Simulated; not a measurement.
Timings for BeZn15Se16: PBEsol and HSE06

The system is a periodic cell of composition BeZn15Se16. A run at the HSE06 level (128 atoms, 1×1×1 k mesh) finished in 3.3 min, on one NVIDIA GB200 GPU and 8 threads of an Arm Neoverse V2.

Cell: 128 atoms, space group P1, edges of 15.844 Å, angles of 60°, 21.97 Å³ per atom. Single point with forces, populations and analysis of states, run with an electronic-structure code. Settings: plane waves to 420 eV with PAW; a 1×1×1 k mesh; no spin polarisation. HSE06 took 3.3 min on one NVIDIA GB200 GPU and 8 threads of an Arm Neoverse V2. Result: gap 2.64 eV, largest force 0.180 eV/Å.

Starting cell: 128 atoms, space group P1, edges of 15.848 Å, angles of 60°, 21.99 Å³ per atom. Relaxation of the atoms and part of the cell, computed with an electronic-structure code. Further output: populations. Settings: plane waves to 420 eV with PAW; a 1×1×1 shifted k mesh; no spin polarisation. PBEsol took 8.3 s on one NVIDIA GB200 GPU and 8 threads of an Arm Neoverse V2. Result: relaxed volume 21.97 Å³/atom, gap 2.45 eV.

The HSE06 run was launched with:
    dft run in.yaml --threads 8 --pin off --max-ram 118750MiB --runs-dir r --events-out ev --progress --plain --backend cuda --devices 0, --max-vram 170GiB

Each time is the wall time of a single run on a host shared with other jobs, which makes it rough. Other jobs may have used the GPU too. The times of the program are those of a development build of December 2026. Gaps are read on the k mesh, which can miss the band edges. Results belong to these settings; their convergence is not shown here.
